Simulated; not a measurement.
# What B97M-V and ωB97M-V cost for C2H4Cl2O2

C2H4Cl2O2 has 10 atoms, and is taken here with a charge of +1 and with spin multiplicity 2. A run at the ωB97M-V/def2-SVP level (112 basis functions) finished in 26 s, on 4 threads of an Arm Neoverse V2.

Neighbour distances: C–Cl 1.79 Å, C–O 1.36 to 1.42 Å, O–H 0.97 Å, C–H 1.09 Å. Single points, computed with an electronic-structure code. Hardware for each run: 4 threads of an Arm Neoverse V2.

| Method | Basis | Energy (hartree) | Wall time | Notes |
| --- | --- | --- | --- | --- |
| B97M-V | 6-31++G** (140 functions) | −1148.75918 | 41 s | unrestricted; also forces |
| HF | pcseg-2 (244 functions) | −1146.48924 | 35 s | restricted open-shell |
| ωB97M-V | def2-SVP (112 functions) | −1148.46195 | 26 s | unrestricted |

No ratio to B97M-V/6-31++G** is drawn for ωB97M-V/def2-SVP, since the runs differ in settings.

The ωB97M-V/def2-SVP run was launched with `dft run in.yaml --threads 4 --pin off --events-out ev --progress --plain --max-ram 10444MiB`.

Times are wall-clock times, each measured once on a host shared with other jobs, which makes it rough. The times of the program are those of a development build of December 2026. Unless noted, its times include a search for a lower state from other starts. Results belong to these settings; their convergence is not shown here.
